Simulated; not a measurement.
# The cost of calculations on GaBSiHO

GaBSiHO has 5 atoms, and is taken here with a charge of +1 and with spin multiplicity 3, which need not be its ground state. A run at the r²SCAN-D4/def2-SVP level (83 basis functions) finished in 10 s, on 1 thread of an AMD EPYC (Zen 3). Every run below took under a minute.

Neighbour distances: Ga–O 1.97 Å, B–Si 2.04 Å, B–O 1.28 Å, B–H 1.17 Å. Single points, computed with an electronic-structure code. Settings: unrestricted. Hardware for each run: 1 thread of an AMD EPYC (Zen 3).
- r²SCAN-D4 (def2-SVP, 83 functions; no search from other starts): 10 s; energy −2314.22200 hartree
- HF (STO-3G, 38 functions): 38 s; energy −2285.20021 hartree

No ratio is drawn from the two times, since the runs differ in settings. ⟨S²⟩ of the unrestricted determinant reaches 2.34, against 2.00 for a pure spin state.

The r²SCAN-D4/def2-SVP run was launched with `dft run input.yaml --threads 1 --pin off --max-ram 2610MiB --events-out events.jsonl --progress --plain --runs-dir runs`.

Each time is the wall time of a single run on a shared host, where other jobs can slow it. The program was a development build of December 2026, and later builds may differ in speed. Unless noted, its times include a search for a lower state from other starts. Results belong to these settings; their convergence is not shown here.
